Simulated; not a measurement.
How long does CCSD(T) take for CH3AlFNO?

CH3AlFNO has 8 atoms, and is taken here as neutral and with spin multiplicity 1. A run at the CCSD(T)/def2-TZVPP level (208 basis functions) finished in 2.1 min, on 2 threads of an Arm Neoverse V1.

Neighbour distances include: Al–O 1.93 Å, Al–N 1.95 Å, Al–C 2.27 Å, C–F 1.31 Å. Single points, computed with an electronic-structure code. Each one ran with 2 threads of an Arm Neoverse V1.

Method     Basis                       Energy (hartree)  Correlation energy (hartree)  HOMO–LUMO gap (eV)  Dipole (D)  Wall time  Notes
LDA        def2-TZVPP (208 functions)  −509.33547        –                             5.56                –           1.6 s
BLYP-D4    def2-TZVPP (208 functions)  −512.31908        –                             5.82                –           2.8 s
B97M-V     def2-TZVPP (208 functions)  −512.23305        –                             6.61                –           12 s
r²SCAN-D4  def2-TZVPP (208 functions)  −512.19954        –                             6.40                2.59        7.0 s      also forces
HSE06-D4   def2-TZVPP (208 functions)  −511.93890        –                             7.41                –           4.2 s
LC-ωPBE    def2-TZVPP (208 functions)  −512.10817        –                             12.98               –           3.4 s
PBE0-D4    def2-TZVPP (208 functions)  −511.95727        –                             8.19                –           3.8 s
PBE-QIDH   def2-TZVPP (208 functions)  −511.82785        –                             –                   –           7.5 s      9 frozen orbitals
MP2        def2-QZVPP (388 functions)  −511.48775        −0.98651                      –                   –           24 s       9 frozen orbitals
RPA@PBE    def2-TZVPP (208 functions)  −511.84551        −1.43002                      –                   –           6.5 s      9 frozen orbitals
CCSD(T)    def2-TZVPP (208 functions)  −511.44818        −0.96640                      –                   –           2.1 min    9 frozen orbitals

On like hardware and at like settings, PBE-QIDH/def2-TZVPP took about 4.7 times as long as LDA/def2-TZVPP, RPA@PBE/def2-TZVPP about 4.1 times and CCSD(T)/def2-TZVPP about 77 times. No ratio to LDA/def2-TZVPP is drawn for r²SCAN-D4/def2-TZVPP or MP2/def2-QZVPP, since the runs differ in settings.

The CCSD(T)/def2-TZVPP run was launched with:
    dft run in.yaml --threads 2 --pin off --events-out ev --progress --plain --max-ram 4352MiB

Each time is the wall time of a single run on a shared host, where other jobs can slow it. The times of the program are those of a development build of December 2026. Unless noted, its times include a search for a lower state from other starts. The results hold for the settings shown, and need not be converged.
